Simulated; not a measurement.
# What PBE and CCSD(T) cost for Pb2O2

Pb2O2 has 4 atoms, and is taken here with a charge of +1 and with spin multiplicity 2. A run at the CCSD(T)/def2-TZVPP level (162 basis functions) needed 4.9 min, on 4 threads of an Arm Neoverse V1, building on an earlier run. Every run below took under ten minutes.

Neighbour distances: Pb–Pb 3.21 Å, Pb–O 2.12 Å. Single points, computed with an electronic-structure code. Settings: unrestricted; no search from other starts; core potential. Each run used 4 threads of an Arm Neoverse V1.

| Method | Basis | Energy (hartree) | Correlation energy (hartree) | Wall time | Notes |
| --- | --- | --- | --- | --- | --- |
| PBE-D4 | def2-TZVP (162 functions) | −535.96183 | – | 8.0 s | started from an earlier run |
| r²SCAN-D4 | def2-TZVP (162 functions) | −536.14689 | – | 25 s | started from an earlier run |
| PBE0-D4 | def2-TZVP (162 functions) | −535.86851 | – | 18 s |  |
| CCSD(T) | def2-TZVPP (162 functions) | −534.44287 | −1.20355 | 4.9 min | 10 frozen orbitals; started from an earlier run |

No ratio to PBE-D4/def2-TZVP is drawn for r²SCAN-D4/def2-TZVP, PBE0-D4/def2-TZVP or CCSD(T)/def2-TZVPP, because of different settings or a start from an earlier run.

The CCSD(T)/def2-TZVPP run was launched with `dft run in.yaml --threads 4 --pin off --events-out ev --progress --plain --max-ram 4787MiB`.

Times are wall-clock times, each measured once on a host shared with other jobs, which makes it rough. The program was a development build of December 2026, and later builds may differ in speed. The results hold for the settings shown, and need not be converged.
